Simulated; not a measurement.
# Ge6Sb at 7 levels of theory: results, times and hardware

Ge6Sb has 7 atoms, and is taken here with a charge of −1 and with spin multiplicity 1. A run at the RPA@PBE/def2-SVPD level (260 basis functions) needed 26 s, on 4 threads of an Arm Neoverse V1, building on an earlier run. Every run below took under a minute.

Neighbour distances: Ge–Sb 2.89 Å, Ge–Ge 2.61 to 2.82 Å. Single points, computed with an electronic-structure code. Settings: no search from other starts. Hardware for each run: 4 threads of an Arm Neoverse V1.

| Method | Basis | Energy (hartree) | Correlation energy (hartree) | HOMO–LUMO gap (eV) | Wall time | Notes |
| --- | --- | --- | --- | --- | --- | --- |
| PBE-D4 | def2-SVP (218 functions) | −12699.14928 | – | 2.13 | 6.5 s | core potential; started from an earlier run; also forces |
| r²SCAN-D4 | def2-SVP (218 functions) | −12701.05378 | – | 2.33 | 13 s | core potential; started from an earlier run |
| HF | STO-3G (135 functions) | −18561.85090 | – | 9.08 | 3.8 s |  |
| B3LYP-D4 | def2-SVP (218 functions) | −12701.34087 | – | 3.21 | 14 s | core potential; started from an earlier run |
| PBE0-D4 | def2-SVP (218 functions) | −12699.44811 | – | 3.48 | 18 s | core potential; started from an earlier run |
| MP2 | def2-SVPD (260 functions) | −12691.56941 | −1.53510 | – | 27 s | 58 frozen orbitals; core potential; started from an earlier run |
| RPA@PBE | def2-SVPD (260 functions) | −12692.00876 | −2.09482 | – | 26 s | 58 frozen orbitals; core potential; started from an earlier run |

No ratio to PBE-D4/def2-SVP is drawn for the higher levels, since the runs differ in settings. The highest filled level lies above zero in at least one run, where the extra charge is then held only by the finite basis.

The RPA@PBE/def2-SVPD run was launched with `dft run in.yaml --threads 4 --pin off --events-out ev --progress --plain --max-ram 4787MiB`.

Times are wall-clock times, each measured once on a host shared with other jobs, which makes it rough. The times of the program are those of a development build of December 2026. The results hold for the settings shown, and need not be converged.
